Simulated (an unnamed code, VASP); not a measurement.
# What PBE and HSE06 cost for GeCHF

The system is a slab of composition GeCHF. A run at the HSE06 level (4 atoms, 6×6×1 k mesh) needed 75 s in the unnamed code, on 4 threads of an Arm Neoverse V2.

Cell: 4 atoms, edges of 3.254, 3.254 and 30.337 Å, angles of 90°, 90° and 120°. Single points with forces and stress, run with the unnamed code. Settings: no spin polarisation. Each one ran with 4 threads of an Arm Neoverse V2.

| Method | Basis | k mesh | Gap (eV) | Largest force (eV/Å) | Wall time | Notes |
| --- | --- | --- | --- | --- | --- | --- |
| PBE | PAW, 420 eV | 6×6×1 | 3.11 | 0.714 | 2.0 s | also fields on a grid |
| r²SCAN | PAW, 500 eV | 12×12×1 | 3.72 | 0.001 | 8.3 s | also bands on a path |
| HSE06 | PAW, 420 eV | 6×6×1 | 3.95 | 0.087 | 75 s | also bands on a path |
| PBE0 | PAW, 420 eV | 6×6×1 | 4.58 | 0.080 | 74 s | also bands on a path |

No ratio to PBE is drawn for r²SCAN, HSE06 or PBE0, since the runs differ in settings. The gap is 0.84 eV wider with HSE06 than with PBE.

The starting cell is the same as above. Relaxation of the atoms and part of the cell, run with the unnamed code. Settings: plane waves to 420 eV with PAW; a 6×6×1 k mesh; no spin polarisation. HSE06 took 3.1 min on 4 threads of an Arm Neoverse V2. Result: gap 3.96 eV.

The cell is the same as at the start above. Single points with forces and stress, computed with VASP 6.6.1. Settings: no spin polarisation. Hardware for each run: 1 MPI rank on an AMD EPYC (Zen 5).

| Method | Basis | k mesh | Gap (eV) | Largest force (eV/Å) | Notes |
| --- | --- | --- | --- | --- | --- |
| PBE | PAW (C, F, Ge_d, H), 520 eV | 12×12×1 | 3.11 | 0.801 |  |
| r²SCAN | PAW (C, F, Ge_d, H), 580 eV | 12×12×1 | 3.74 | 0.291 |  |
| r²SCAN0 | PAW (C, F, Ge_d, H), 580 eV | 6×6×1 | 4.85 | 0.252 | also fields on a grid |

Another structure of this composition, at the start: 4 atoms, edges of 3.291, 3.291 and 30.337 Å, angles of 90°, 90° and 120°. Relaxations of the atoms and part of the cell, computed with the unnamed code. Settings: a 12×12×1 k mesh; no spin polarisation. Hardware for each run: 4 threads of an Arm Neoverse V2.

| Method | Basis | Gap (eV) | Wall time | Notes |
| --- | --- | --- | --- | --- |
| LDA | PAW, 420 eV | 3.17 | 13 s |  |
| r²SCAN | PAW, 500 eV | 3.72 | 31 s | also fields on a grid |

No ratio is drawn from the two times, since the runs differ in settings.

The HSE06 (single point) run was launched with `dft run input.yaml --threads 4 --pin off --max-ram 5529MiB --backend cpu --events-out ev --progress --plain --runs-dir out`.

Each time is the wall time of a single run on a host shared with other jobs, which makes it rough. The unnamed code was a development build of December 2026, and later builds may differ in speed. Gaps lie between the cell's highest filled and lowest empty level on the k mesh. Results belong to these settings; their convergence is not shown here.
